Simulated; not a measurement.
# C2HBF at 2 levels of theory: results, times and hardware

C2HBF has 5 atoms, and is taken here with a charge of −1 and with spin multiplicity 1. A run at the r²SCAN-D4/def2-SVPD level (91 basis functions) needed 1.7 s, on 1 thread of an Arm Neoverse V1. Every run below took under ten seconds.

Neighbour distances: C–C 1.24 Å, B–C 1.45 Å, C–H 1.06 Å. No bond of normal length joins C2HB and F, which come within 1.95 Å. Single points, computed with an electronic-structure code. Each one ran with 1 thread of an Arm Neoverse V1.
- r²SCAN-D4 (def2-SVPD, 91 functions; no search from other starts): 1.7 s; energy −201.11035 hartree
- HF (STO-3G, 21 functions): 0.10 s; energy −197.29480 hartree

No cost ratio is given, since the runs differ in settings.

The r²SCAN-D4/def2-SVPD run was launched with `dft run input.yaml --threads 1 --pin off --max-ram 2610MiB --events-out events.jsonl --progress --plain --runs-dir runs`.

Times are wall-clock times, each measured once on a shared host, where other jobs can slow it. The times of the program are those of a development build of December 2026. Unless noted, its times include a search for a lower state from other starts. The results hold for the settings shown, and need not be converged.
